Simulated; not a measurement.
GeH3S: results and run times by method

GeH3S has 5 atoms, and is taken here with a charge of +1 and with spin multiplicity 1. A run at the CCSD(T)/def2-TZVPP level (132 basis functions) needed 10 s, on 2 threads of an Arm Neoverse V1.

Neighbour distances: Ge–S 2.47 Å, Ge–H 1.59 Å, S–H 1.35 Å. Single points, run with an electronic-structure code. Settings: def2-TZVPP (132 functions). Hardware for each run: 2 threads of an Arm Neoverse V1.

Method     Energy (hartree)  Correlation energy (hartree)  HOMO–LUMO gap (eV)  Wall time  Notes
PBE-D4     −2476.22471       –                             –                   1.1 s
r²SCAN-D4  −2476.66650       –                             –                   2.5 s
B3LYP-D4   −2476.78555       –                             –                   1.4 s
PBE0-D4    −2476.30789       –                             4.55                1.4 s
ωB97M-V    −2476.56452       –                             –                   4.6 s
CCSD(T)    −2474.83284       −0.45039                      –                   10 s       14 frozen orbitals

With matching settings and hardware, r²SCAN-D4 took about 2.3 times as long as PBE-D4, ωB97M-V about 4.3 times and CCSD(T) about 9.5 times.

The CCSD(T) run was launched with:
    dft run in.yaml --threads 2 --pin off --events-out ev --progress --plain --max-ram 4352MiB

Times are wall-clock times, each measured once on a shared host, where other jobs can slow it. The program was a development build of December 2026, and later builds may differ in speed. Unless noted, its times include a search for a lower state from other starts. The results hold for the settings shown, and need not be converged.
